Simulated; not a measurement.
# CHBrGe: results and run times by method

CHBrGe (SMILES [C]1[GeH-][Br+]1) has 4 atoms, and is taken here as neutral and with spin multiplicity 1. A run at the r²SCAN-D4/def2-SVP level (83 basis functions) took 2.1 s, on 1 thread of an Arm Neoverse V1. Every run below took under ten seconds.

Neighbour distances: Ge–Br 2.59 Å, C–Br 2.02 Å, Ge–C 1.83 Å, Ge–H 1.63 Å. Single points, run with an electronic-structure code. Each one ran with 1 thread of an Arm Neoverse V1.

| Method | Basis | Energy (hartree) | Wall time | Notes |
| --- | --- | --- | --- | --- |
| r²SCAN-D4 | def2-SVP (83 functions) | −4689.03736 | 2.1 s | no search from other starts |
| HF | STO-3G (42 functions) | −4634.14079 | 0.46 s |  |

No ratio is drawn from the two times, since the runs differ in settings.

The r²SCAN-D4/def2-SVP run was launched with `dft run input.yaml --threads 1 --pin off --max-ram 2610MiB --events-out events.jsonl --progress --plain --runs-dir runs`.

Each time is the wall time of a single run on a host shared with other jobs, which makes it rough. The program was a development build of December 2026, and later builds may differ in speed. Unless noted, its times include a search for a lower state from other starts. Results belong to these settings; their convergence is not shown here.
